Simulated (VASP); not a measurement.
# Ga5N6: results and run times by method

The system is a slab of composition Ga5N6. A run at the r²SCAN level (11 atoms, 8×8×1 k mesh) took 36 min in VASP, with 1 MPI rank on a virtual AMD Turin.

Cell: 11 atoms, edges of 3.216, 3.216 and 26.371 Å, angles of 90°. Single points with forces, stress and fields on a grid, computed with VASP 6.6.1. Settings: plane waves to 520 eV with PAW (Ga_d, N); an 8×8×1 k mesh; no spin polarisation.

| Method | Gap (eV) | Largest force (eV/Å) | Wall time | Hardware |
| --- | --- | --- | --- | --- |
| PBE | none | 1.700 | 3.0 min | 1 MPI rank, Intel Xeon 6975P-C (Granite Rapids) |
| r²SCAN | none | 1.682 | 36 min | 1 MPI rank, virtual AMD Turin |

No cost ratio is given, since the runs differ in hardware. The forces show that the atoms are well away from equilibrium. The time of r²SCAN includes a first step with PBE, which took 6.6 min. A busy host probably lengthened the run of r²SCAN.

Each step of the r²SCAN run was launched with `mpirun -np 1 vasp_std > vasp.out`.

Each time is the wall time of a single run on a shared host, where other jobs can slow it. Results belong to these settings; their convergence is not shown here.
